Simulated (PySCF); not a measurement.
# What ωB97X and PBE0 cost for C8H15BO3S

C8H15BO3S (SMILES COB(OC)c1ccoc1.CSC) has 28 atoms, and is taken here as neutral and with spin multiplicity 1. A run at the PBE0/pcseg-1 level (261 basis functions) finished in 64 s in PySCF, on 1 thread of an Arm Neoverse V1.

Neighbour distances include: C–S 1.80 Å, C–O 1.35 to 1.40 Å, B–O 1.36 to 1.37 Å, C–C 1.36 to 1.44 Å. No bond of normal length joins C6H9BO3 and C2H6S, which come within 2.55 Å. Single points, computed with PySCF 2.14.0 (with in-house routines). Settings: density fitting. Hardware for each run: 1 thread of an Arm Neoverse V1.

| Method | Basis | Energy (hartree) | HOMO–LUMO gap (eV) | Dipole (D) | Wall time |
| --- | --- | --- | --- | --- | --- |
| PBE0 | pcseg-1 (261 functions) | −961.72534 | 6.41 | 1.53 | 64 s |
| ωB97X-D3(BJ) | ma-def2-SVP (313 functions) | −962.38285 | 10.16 | 1.53 | 67 s |

No cost ratio is given, since the runs differ in settings.

Each time is the wall time of a single run on a host shared with other jobs, which makes it rough. The results hold for the settings shown, and need not be converged.
